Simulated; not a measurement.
# BSiH2OF: results and run times by method

BSiH2OF has 6 atoms, and is taken here with a charge of +1 and with spin multiplicity 2. A run at the CCSD(T)/def2-TZVPP level (163 basis functions) needed 2.1 min, on 2 threads of an Arm Neoverse V1.

Neighbour distances include: Si–F 1.59 Å, Si–O 1.72 Å, B–Si 1.88 Å, B–O 1.35 Å. Single points, run with an electronic-structure code. Settings: unrestricted. Hardware for each run: 2 threads of an Arm Neoverse V1.

| Method | Basis | Energy (hartree) | Correlation energy (hartree) | Wall time | Notes |
| --- | --- | --- | --- | --- | --- |
| PBE-D4 | def2-TZVPP (163 functions) | −490.07197 | – | 3.1 s |  |
| r²SCAN-D4 | def2-TZVPP (163 functions) | −490.31378 | – | 7.5 s |  |
| B3LYP-D4 | def2-TZVPP (163 functions) | −490.45717 | – | 3.9 s |  |
| PBE0-D4 | def2-TZVPP (163 functions) | −490.09577 | – | 3.9 s |  |
| ωB97M-V | def2-TZVPP (163 functions) | −490.35183 | – | 14 s |  |
| B2PLYP | def2-TZVPP (163 functions) | −490.18725 | – | 7.5 s | 8 frozen orbitals |
| MP2 | def2-QZVPP (301 functions) | −489.66746 | −0.71893 | 22 s | 8 frozen orbitals |
| CCSD(T) | def2-TZVPP (163 functions) | −489.63566 | −0.70619 | 2.1 min | 8 frozen orbitals |

No ratio to PBE-D4/def2-TZVPP is drawn for the higher levels, because of different settings or searches for a lower state.

The CCSD(T)/def2-TZVPP run was launched with `dft run in.yaml --threads 2 --pin off --events-out ev --progress --plain --max-ram 4352MiB`.

Each time is the wall time of a single run on a shared host, where other jobs can slow it. The program was a development build of December 2026, and later builds may differ in speed. Unless noted, its times include a search for a lower state from other starts. The results hold for the settings shown, and need not be converged.
